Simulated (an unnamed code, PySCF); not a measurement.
# Timings for C2H2NO: B3LYP and PBE0

C2H2NO has 6 atoms, and is taken here as neutral and with spin multiplicity 2.

Neighbour distances at the start: C–O 1.35 Å, C–N 1.16 Å, C–C 1.53 Å, C–H 1.11 to 1.12 Å. Geometry optimisation, computed with the unnamed code. Settings: def2-SVP (66 functions); unrestricted. B3LYP-D4 took 13 s on 2 threads of an Arm Neoverse V1. Result: energy −207.13058 hartree, dipole 3.26 D.

Another geometry was used too. Neighbour distances: C–O 1.35 Å, C–N 1.16 Å, C–C 1.48 Å, C–H 1.11 Å. Single point, computed with PySCF 2.14.0 (with in-house routines). Settings: cc-pVTZ (148 functions); unrestricted; density fitting; PBE0-D3(BJ). Result: energy −207.12418 hartree, dipole 3.39 D.

The B3LYP-D4/def2-SVP run was launched with `dft run input.yaml --threads 2 --pin off --max-ram 3072MiB --backend cpu --events-out ev --progress --plain --runs-dir out`.

Each time is the wall time of a single run on a shared host, where other jobs can slow it. The times of the unnamed code are those of a development build of December 2026. Unless noted, its times include a search for a lower state from other starts. Results belong to these settings; their convergence is not shown here.
